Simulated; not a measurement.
# The cost of calculations on Ag3H3

Ag3H3 has 6 atoms, and is taken here as neutral and with spin multiplicity 5, which need not be its ground state. A run at the RPA@PBE/def2-TZVP level (138 basis functions) finished in 6.0 s, on 4 threads of an Arm Neoverse V1, building on an earlier run. Every run below took under a minute.

Neighbour distances: Ag–Ag 2.87 to 2.97 Å, Ag–H 1.79 to 2.09 Å. Single points, run with an electronic-structure code. Settings: unrestricted; no search from other starts. Hardware for each run: 4 threads of an Arm Neoverse V1.

| Method | Basis | Energy (hartree) | Correlation energy (hartree) | Wall time | Notes |
| --- | --- | --- | --- | --- | --- |
| LDA | def2-TZVP (138 functions) | −441.81581 | – | 1.4 s | core potential; started from an earlier run |
| PBE-D4 | def2-TZVP (138 functions) | −442.64233 | – | 2.9 s | core potential; started from an earlier run |
| B97M-V | def2-TZVP (138 functions) | −442.56416 | – | 13 s | core potential; started from an earlier run |
| r²SCAN-D4 | def2-TZVP (138 functions) | −442.75348 | – | 8.0 s | core potential; started from an earlier run |
| HF | STO-3G (84 functions) | −15441.44324 | – | 9.0 s |  |
| BHLYP-D4 | def2-TZVP (138 functions) | −442.26453 | – | 5.0 s | core potential; started from an earlier run |
| PBE0-D4 | def2-TZVP (138 functions) | −442.56446 | – | 3.9 s | core potential; started from an earlier run |
| r²SCANh-D4 | def2-TZVP (138 functions) | −442.69544 | – | 7.5 s | core potential; started from an earlier run |
| PBE-QIDH | def2-TZVP (138 functions) | −442.15882 | – | 6.5 s | no frozen orbitals; core potential; started from an earlier run |
| RPA@PBE | def2-TZVP (138 functions) | −441.78696 | −2.03669 | 6.0 s | no frozen orbitals; core potential; started from an earlier run |

No ratio to PBE-D4/def2-TZVP is drawn for the higher levels, because of a start from an earlier run. ⟨S²⟩ of the unrestricted determinant reaches 6.86, against 6.00 for a pure spin state.

The RPA@PBE/def2-TZVP run was launched with `dft run in.yaml --threads 4 --pin off --events-out ev --progress --plain --max-ram 3916MiB`.

Each time is the wall time of a single run on a shared host, where other jobs can slow it. The program was a development build of December 2026, and later builds may differ in speed. The results hold for the settings shown, and need not be converged.
